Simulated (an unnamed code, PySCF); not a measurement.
# What r²SCAN and CCSD(T) cost for C3H5FN2Si

C3H5FN2Si (SMILES Fc1cnn([SiH3])c1) has 12 atoms, and is taken here as neutral and with spin multiplicity 1. A run at the CCSD(T)/def2-SVP level (127 basis functions) needed 59 s in the unnamed code, on 2 threads of an AMD EPYC (Zen 3).

Neighbour distances include: Si–N 1.79 Å, C–F 1.33 Å, N–N 1.36 Å, C–N 1.33 to 1.37 Å. Single points, computed with the unnamed code. Each one ran with 2 threads of an AMD EPYC (Zen 3).

| Method | Basis | Energy (hartree) | Correlation energy (hartree) | Wall time | Notes |
| --- | --- | --- | --- | --- | --- |
| MP2 | def2-TZVPP (298 functions) | −615.13681 | −1.24508 | 30 s | 11 frozen orbitals |
| CCSD(T) | def2-SVP (127 functions) | −614.48245 | −1.07479 | 59 s | 11 frozen orbitals |

No cost ratio is given, since the runs differ in settings.

Another geometry was used too. Neighbour distances include: Si–N 1.76 Å, C–F 1.34 Å, N–N 1.34 Å, C–N 1.31 to 1.35 Å. NMR calculation, computed with PySCF 2.14.0 (with in-house routines). Settings: pcSseg-1 (151 functions); density fitting; PBE0. Result: mean C shielding 45.9 ppm, mean H shielding 25.55 ppm, HOMO–LUMO gap 7.11 eV.

Neighbour distances include: Si–N 1.76 Å, C–F 1.34 Å, N–N 1.34 Å, C–N 1.31 to 1.35 Å. Single point, run with the unnamed code. Settings: def2-SVP (127 functions); no search from other starts. r²SCAN-D4 took 5.7 s on 2 threads of an AMD EPYC (Zen 3). Result: energy −615.60753 hartree, HOMO–LUMO gap 5.37 eV.

The CCSD(T)/def2-SVP run was launched with `dft run input.yaml --threads 2 --pin off --max-ram 5220MiB --events-out events.jsonl --progress --plain --runs-dir runs`.

Times are wall-clock times, each measured once on a shared host, where other jobs can slow it. The times of the unnamed code are those of a development build of December 2026. Unless noted, its times include a search for a lower state from other starts. The results hold for the settings shown, and need not be converged.
